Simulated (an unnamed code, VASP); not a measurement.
# What HSE06 cost for Si18Cl2

The system is a slab of composition Si18Cl2. A run at the HSE06 level (20 atoms, 4×4×1 k mesh) took 2.4 min in the unnamed code, on 7 threads of an Arm Neoverse V2.

Cell: 20 atoms, edges of 3.842, 3.842 and 41.377 Å, angles of 90°, 90° and 120°. Single point with forces, populations and analysis of states, run with the unnamed code. Settings: plane waves to 420 eV with PAW; a 4×4×1 k mesh; no spin polarisation. HSE06 took 2.4 min on 7 threads of an Arm Neoverse V2. Result: gap 1.35 eV, largest force 0.118 eV/Å.

The cell is the same as above. Single point with forces and stress, computed with VASP 6.6.1. Settings: plane waves to 400 eV with PAW (Cl, Si); a 6×6×1 k mesh; no spin polarisation; PBEsol with 1 MPI rank on an Intel Xeon. Result: gap 0.61 eV, largest force 0.028 eV/Å.

Times are wall-clock times, each measured once on a host shared with other jobs, which makes it rough. The unnamed code was a development build of December 2026, and later builds may differ in speed. Gaps lie between the cell's highest filled and lowest empty level on the k mesh. The results hold for the settings shown, and need not be converged.
